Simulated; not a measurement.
How long does HSE06 take for ZnAl2O4?

The system is a periodic cell of composition ZnAl2O4. A run at the HSE06 level (56 atoms, 1×1×1 k mesh) took 14 s, on one NVIDIA H100 GPU and 2 threads of an AMD EPYC 7R13 (Zen 3). Every run below took under a minute.

Cell: 56 atoms, space group Fd-3m, edges of 8.091 Å, angles of 90°, 9.46 Å³ per atom. Single points with forces, populations and analysis of states, run with an electronic-structure code. Settings: a 1×1×1 k mesh; no spin polarisation. Each one ran with one NVIDIA H100 GPU and 2 threads of an AMD EPYC 7R13 (Zen 3).

Method  Basis        Gap (eV)  Largest force (eV/Å)  Wall time  Notes
r²SCAN  PAW, 500 eV  4.74      0.138                 4.7 s
HSE06   PAW, 420 eV  5.99      0.216                 14 s       also fields on a grid

No cost ratio is given, since the runs differ in settings.

The HSE06 run was launched with:
    dft run in.yaml --threads 2 --pin off --max-ram 20900MiB --runs-dir r --events-out ev --progress --plain --backend cuda --devices 0, --max-vram 18GiB

Times are wall-clock times, each measured once on a host shared with other jobs, which makes it rough. Other jobs may have used the GPU too. The program was a development build of December 2026, and later builds may differ in speed. Gaps are read on the k mesh, which can miss the band edges. The 1×1×1 mesh is coarse, and a denser one would cost more. Results belong to these settings; their convergence is not shown here.
